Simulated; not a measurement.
# What HF and r²SCAN cost for In2SiH4

In2SiH4 has 7 atoms, and is taken here as neutral and with spin multiplicity 1. A run at the r²SCAN-D4/def2-SVP level (90 basis functions) finished in 0.88 s, on 2 threads of an Intel Xeon 6975P-C (Granite Rapids).

Neighbour distances: In–Si 2.90 to 2.92 Å. No bond of normal length joins its 5 pieces, which come within 0.84 Å. Single points, computed with an electronic-structure code. Hardware for each run: 2 threads of an Intel Xeon 6975P-C (Granite Rapids).
- r²SCAN-D4 (def2-SVP, 90 functions; no search from other starts; core potential): 0.88 s; energy −672.03646 hartree, HOMO–LUMO gap 0.83 eV
- HF (STO-3G, 67 functions): 0.94 s; energy −11653.28020 hartree

No ratio is drawn from the two times, since the runs differ in settings.

The r²SCAN-D4/def2-SVP run was launched with `dft run input.yaml --threads 2 --pin off --max-ram 4350MiB --events-out events.jsonl --progress --plain --runs-dir runs`.

Each time is the wall time of a single run on a host shared with other jobs, which makes it rough. The times of the program are those of a development build of December 2026. Unless noted, its times include a search for a lower state from other starts. Results belong to these settings; their convergence is not shown here.
